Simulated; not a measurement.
In27AlP27: results and run times by method

The system is a supercell of composition In27AlP27. A run at the HSE06 level (55 atoms, 1×1×1 shifted k mesh) needed 41 s, on one NVIDIA H100 GPU and 2 threads of an AMD EPYC 7R13 (Zen 3).

Cell: 55 atoms, edges of 12.533 Å, angles of 60°, 25.31 Å³ per atom. Single points with forces, computed with an electronic-structure code. Settings: spin-polarised; total moment held. Hardware for each run: one NVIDIA H100 GPU and 2 threads of an AMD EPYC 7R13 (Zen 3).

Method  Basis                         k mesh         Gap (eV)  Largest force (eV/Å)  Net moment (μB)  Wall time
PBE     PAW (an earlier set), 420 eV  2×2×2 shifted  none      0.394                 1.00             7.8 s
r²SCAN  PAW (an earlier set), 500 eV  1×1×1 shifted  0.43      0.132                 1.00             7.2 s
HSE06   PAW (an earlier set), 420 eV  1×1×1 shifted  –         0.176                 –                41 s

No ratio to PBE is drawn for r²SCAN or HSE06, since the runs differ in settings. At one k point in this cell, the results of HSE06 may be off.

Times are wall-clock times, each measured once on a host shared with other jobs, which makes it rough. Other jobs may have used the GPU too. The times of the program are those of a development build of December 2026. With spin, its times can include a search for a lower state. Gaps lie between the cell's highest filled and lowest empty level on the k mesh. The results hold for the settings shown, and need not be converged.
